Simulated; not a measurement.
# The cost of calculations on CH4BFN2

CH4BFN2 has 9 atoms, and is taken here as neutral and with spin multiplicity 3, which need not be its ground state. A run at the B2GP-PLYP/aug-cc-pVTZ level (322 basis functions) took 3.0 min, on 2 threads of an Arm Neoverse V1. Every run below took under five minutes.

Neighbour distances include: B–F 1.32 Å, C–N 1.46 Å, B–N 1.43 Å, B–C 2.00 Å. Single point with forces, computed with an electronic-structure code. Settings: aug-cc-pVDZ (151 functions); unrestricted. CAM-B3LYP took 61 s on 2 threads of an Arm Neoverse V1. Result: energy −274.49568 hartree, dipole 5.83 D.

Another geometry was used too. Neighbour distances include: B–F 1.35 Å, C–N 1.52 to 1.54 Å, B–N 1.39 to 1.47 Å, B–C 1.98 Å. The geometry need not be a minimum. Single point, computed with an electronic-structure code. Settings: aug-cc-pVTZ (322 functions); unrestricted. B2GP-PLYP (5 frozen orbitals) took 3.0 min on 2 threads of an Arm Neoverse V1. Result: energy −274.42281 hartree.

The B2GP-PLYP/aug-cc-pVTZ run was launched with `dft run in.yaml --threads 2 --pin off --events-out ev --progress --plain --max-ram 4352MiB`.

Each time is the wall time of a single run on a shared host, where other jobs can slow it. The program was a development build of December 2026, and later builds may differ in speed. Unless noted, its times include a search for a lower state from other starts. The results hold for the settings shown, and need not be converged.
